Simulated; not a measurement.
# Timings for TiSiH2: PBE, CCSD(T) and more

TiSiH2 has 4 atoms, and is taken here as neutral and with spin multiplicity 1. A run at the CCSD(T)/STO-3G level (29 basis functions) needed 0.45 s, on 1 thread of an Arm Neoverse V2. Every run below took under five minutes.

Neighbour distances: Ti–Si 2.52 Å, Si–H 1.50 Å. Single points, run with an electronic-structure code. Each run used 1 thread of an Arm Neoverse V2.

| Method | Basis | Energy (hartree) | Correlation energy (hartree) | Dipole (D) | Wall time | Notes |
| --- | --- | --- | --- | --- | --- | --- |
| BLYP | def2-SVP (59 functions) | −1139.81928 | – | – | 56 s | unrestricted |
| PBE | def2-SVP (59 functions) | −1139.41775 | – | – | 2.1 min | unrestricted |
| HF | def2-SVP (59 functions) | −1138.24338 | – | – | 27 s | unrestricted |
| B3LYP | def2-SVP (59 functions) | −1139.83872 | – | – | 2.4 min | unrestricted |
| PBE0 | def2-SVP (59 functions) | −1139.47484 | – | 3.66 | 93 s | unrestricted; also forces |
| B2PLYP | def2-SVP (59 functions) | −1139.41085 | – | – | 2.7 min | 14 frozen orbitals; unrestricted |
| RPA@PBE | def2-SVP (59 functions) | −1138.50270 | −0.38263 | – | 1.8 min | 14 frozen orbitals; unrestricted |
| SC-NEVPT2(8,8) | def2-SVP (59 functions) | −1138.35210 | – | – | 34 s | frozen core |
| CCSD(T) | STO-3G (29 functions) | −1126.44184 | −0.16496 | – | 0.45 s | 14 frozen orbitals; no search from other starts; also forces |

No ratio to PBE/def2-SVP is drawn for the higher levels, because of different settings or searches for a lower state. ⟨S²⟩ of the unrestricted determinant reaches 1.98, against 0.00 for a pure spin state. The T1 diagnostic reaches 0.056, so coupled cluster is less dependable here than usual.

The CCSD(T)/STO-3G run was launched with `dft run in.yaml --threads 1 --pin off --events-out ev --progress --plain --max-ram 2393MiB`.

Each time is the wall time of a single run on a host shared with other jobs, which makes it rough. The times of the program are those of a development build of December 2026. Unless noted, its times include a search for a lower state from other starts. Results belong to these settings; their convergence is not shown here.
